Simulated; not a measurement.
# The cost of calculations on CSi

CSi has 2 atoms, and is taken here with a charge of +1 and with spin multiplicity 4, which need not be its ground state. A run at the CCSDT(Q)/cc-pVTZ level (64 basis functions) finished in 29 s, on 1 thread of an Arm Neoverse V2. Every run below took under a minute.

Neighbour distances: Si–C 1.71 Å. Single points, run with an electronic-structure code.

| Method | Basis | Energy (hartree) | Correlation energy (hartree) | Wall time | Hardware | Notes |
| --- | --- | --- | --- | --- | --- | --- |
| PBE | cc-pVTZ (64 functions) | −326.86123 | – | 0.81 s | 1 thread, Arm Neoverse V2 | unrestricted |
| r²SCAN | cc-pVTZ (64 functions) | −327.01098 | – | 1.9 s | 1 thread, Arm Neoverse V2 | unrestricted |
| HF | cc-pVTZ (64 functions) | −326.36169 | – | 0.54 s | 1 thread, Arm Neoverse V2 | unrestricted |
| B3LYP | cc-pVTZ (64 functions) | −327.07954 | – | 0.78 s | 1 thread, Arm Neoverse V2 | unrestricted |
| HSE06 | cc-pVTZ (64 functions) | −326.88130 | – | 1.1 s | 1 thread, Arm Neoverse V2 | unrestricted |
| ωB97M-V | cc-pVTZ (64 functions) | −327.03928 | – | 2.9 s | 1 thread, Arm Neoverse V2 | unrestricted |
| B2PLYP | cc-pVTZ (64 functions) | −326.91064 | – | 1.2 s | 1 thread, Arm Neoverse V2 | 6 frozen orbitals; unrestricted |
| RPA@PBE | cc-pVTZ (64 functions) | −326.64394 | −0.31118 | 1.1 s | 1 thread, Arm Neoverse V2 | 6 frozen orbitals; unrestricted |
| MRCISD+Q(5,6) | cc-pVDZ (32 functions) | −326.48737 | – | 1.1 s | 1 thread, Intel Xeon Platinum 8259CL (Cascade Lake) | frozen core; restricted open-shell |
| CCSD(T) | cc-pVTZ (64 functions) | −326.53568 | −0.17398 | 1.9 s | 1 thread, Arm Neoverse V2 | 6 frozen orbitals; unrestricted |
| CCSD(T) | def2-QZVPP (127 functions) | −326.55106 | −0.18204 | 2.5 s | 4 threads, AMD EPYC 9B45 (Zen 5) | 6 frozen orbitals; unrestricted |
| CCSDT | 6-31G (22 functions) | −326.37599 | −0.09223 | 0.69 s | 1 thread, Arm Neoverse V2 | 6 frozen orbitals; unrestricted; no search from other starts |
| CCSDT(Q) | cc-pVTZ (64 functions) | −326.53802 | −0.17631 | 29 s | 1 thread, Arm Neoverse V2 | 6 frozen orbitals; unrestricted |
| CCSDTQ | cc-pVDZ (32 functions) | −326.49161 | −0.14993 | 12 s | 1 × NVIDIA H100 + 2 threads, AMD EPYC 7R13 (Zen 3) | 6 frozen orbitals; unrestricted |
| full CI | cc-pVDZ (32 functions) | −326.49158 | – | 19 s | 1 × NVIDIA H100 + 2 threads, AMD EPYC 7R13 (Zen 3) | 6 frozen orbitals; restricted open-shell |

No ratio to PBE/cc-pVTZ is drawn for the higher levels, because of different hardware or settings or searches for a lower state. CCSDT(Q)/cc-pVTZ lies 2.34 millihartree below CCSD(T)/cc-pVTZ. The T1 diagnostic reaches 0.056, so coupled cluster is less dependable here than usual.

The CCSDT(Q)/cc-pVTZ run was launched with `dft run in.yaml --threads 1 --pin off --events-out ev --progress --plain --max-ram 2393MiB`.

Each time is the wall time of a single run on a host shared with other jobs, which makes it rough. Other jobs may have used the GPU too. The times of the program are those of a development build of December 2026. Unless noted, its times include a search for a lower state from other starts. Results belong to these settings; their convergence is not shown here.
